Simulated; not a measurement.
CH3SeSi at 2 levels of theory: results, times and hardware

CH3SeSi (SMILES C1[Si-2][Se]1.[H+]) has 6 atoms, and is taken here with a charge of −1 and with spin multiplicity 1. A run at the r²SCAN-D4/def2-SVPD level (109 basis functions) finished in 2.8 s, on 2 threads of an Arm Neoverse V1. Every run below took under ten seconds.

Neighbour distances: Si–Se 2.36 Å, C–Se 2.02 Å, Si–C 1.85 Å, C–H 1.09 to 1.11 Å. No bond of normal length joins CH2SeSi and H, which come within 1.66 Å. Single points, computed with an electronic-structure code. Hardware for each run: 2 threads of an Arm Neoverse V1.

Method     Basis                      Energy (hartree)  Wall time  Notes
r²SCAN-D4  def2-SVPD (109 functions)  −2730.40739       2.8 s      no search from other starts
HF         STO-3G (35 functions)      −2697.90852       0.16 s

No cost ratio is given, since the runs differ in settings.

The r²SCAN-D4/def2-SVPD run was launched with:
    dft run input.yaml --threads 2 --pin off --max-ram 4350MiB --events-out events.jsonl --progress --plain --runs-dir runs

Times are wall-clock times, each measured once on a host shared with other jobs, which makes it rough. The program was a development build of December 2026, and later builds may differ in speed. Unless noted, its times include a search for a lower state from other starts. The results hold for the settings shown, and need not be converged.
